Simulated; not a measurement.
# What PBE and r²SCAN cost for CdGa2O4

The system is a crystal of composition CdGa2O4. A relaxation of cell and atoms at the r²SCAN level (14 atoms, 6×6×6 k mesh) needed 2.0 min, on 1 thread of an Arm Neoverse V2. Every run below took under five minutes.

Starting cell: 14 atoms, space group Fd-3m, edges of 6.170 Å, angles of 60°, 11.86 Å³ per atom. Relaxations of cell and atoms, computed with an electronic-structure code. Settings: a 6×6×6 k mesh; no spin polarisation. Each run used 1 thread of an Arm Neoverse V2.

| Method | Basis | Relaxed volume (Å³/atom) | Gap (eV) | Wall time |
| --- | --- | --- | --- | --- |
| PBE-D3(BJ) | PAW, 420 eV | 11.67 | 1.71 | 59 s |
| r²SCAN | PAW, 500 eV | 11.41 | 2.36 | 2.0 min |

No ratio is drawn from the two times, since the runs differ in settings.

The r²SCAN run was launched with `dft run input.yaml --threads 1 --pin off --max-ram 2560MiB --backend cpu --events-out ev --progress --plain --runs-dir out`.

Times are wall-clock times, each measured once on a shared host, where other jobs can slow it. The program was a development build of December 2026, and later builds may differ in speed. Gaps are read on the k mesh, which can miss the band edges. Results belong to these settings; their convergence is not shown here.
